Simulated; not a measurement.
# SiF4 at 6 levels of theory: results, times and hardware

The system is a crystal of composition SiF4. A run at the HSE06 level (5 atoms, 4×4×4 k mesh) took 11 s, on one NVIDIA H100 GPU and 2 threads of an AMD EPYC 7R13 (Zen 3).

Cell: 5 atoms, space group I-43m, edges of 4.539 Å, angles of 109.5°, 14.40 Å³ per atom. Single points with forces and stress, run with an electronic-structure code. Settings: no spin polarisation.

| Method | Basis | k mesh | Gap (eV) | Pressure (GPa) | Largest force (eV/Å) | Wall time | Hardware | Notes |
| --- | --- | --- | --- | --- | --- | --- | --- | --- |
| PBE | PAW, 420 eV | 8×8×8 | 7.96 | 4.9 | 0.518 | 4.0 s | 2 threads, AMD EPYC 7R13 (Zen 3) | also bands on a path and fields on a grid |
| r²SCAN | PAW, 500 eV | 8×8×8 | 8.89 | 0.6 | 0.031 | 5.3 s | 2 threads, AMD EPYC 7R13 (Zen 3) | also bands on a path |
| HSE06 | PAW, 420 eV | 4×4×4 | 10.31 | 1.0 | 0.203 | 11 s | 1 × NVIDIA H100 + 2 threads, AMD EPYC 7R13 (Zen 3) | also bands on a path |
| LC-ωPBE | PAW, 420 eV | 4×4×4 | 16.19 | 1.7 | 0.099 | 17 s | 1 × NVIDIA H100 + 2 threads, AMD EPYC 7R13 (Zen 3) |  |
| PBE0 | PAW, 420 eV | 4×4×4 | 11.10 | 1.0 | 0.207 | 12 s | 1 × NVIDIA H100 + 2 threads, AMD EPYC 7R13 (Zen 3) | also bands on a path and fields on a grid |

No ratio to PBE is drawn for the higher levels, since the runs differ in hardware or settings.

Starting cell: 5 atoms, space group P1, edges of 4.656, 4.670 and 4.642 Å, angles of 109.4°, 110.1° and 108.5°, 15.62 Å³ per atom. Relaxations of cell and atoms, computed with an electronic-structure code. Settings: a 7×7×7 k mesh; no spin polarisation.

| Method | Basis | Relaxed volume (Å³/atom) | Gap (eV) | Wall time | Hardware | Notes |
| --- | --- | --- | --- | --- | --- | --- |
| PBE | PAW, 420 eV | 19.45 | 7.83 | 6.8 min | 2 threads, Arm Neoverse V1 | also fields on a grid |
| r²SCAN-D3(BJ) | PAW, 500 eV | 14.82 | 8.91 | 6.0 min | 2 threads, Intel Xeon Platinum 8259CL (Cascade Lake) |  |

No ratio is drawn from the two times, since the runs differ in hardware and settings.

The r²SCAN-D3(BJ) run was launched with `dft run input.yaml --threads 2 --pin off --max-ram 5632MiB --backend cpu --events-out ev --progress --plain --runs-dir out`.

Times are wall-clock times, each measured once on a shared host, where other jobs can slow it. Other jobs may have used the GPU too. The times of the program are those of a development build of December 2026. Gaps are read on the k mesh, which can miss the band edges. The results hold for the settings shown, and need not be converged.
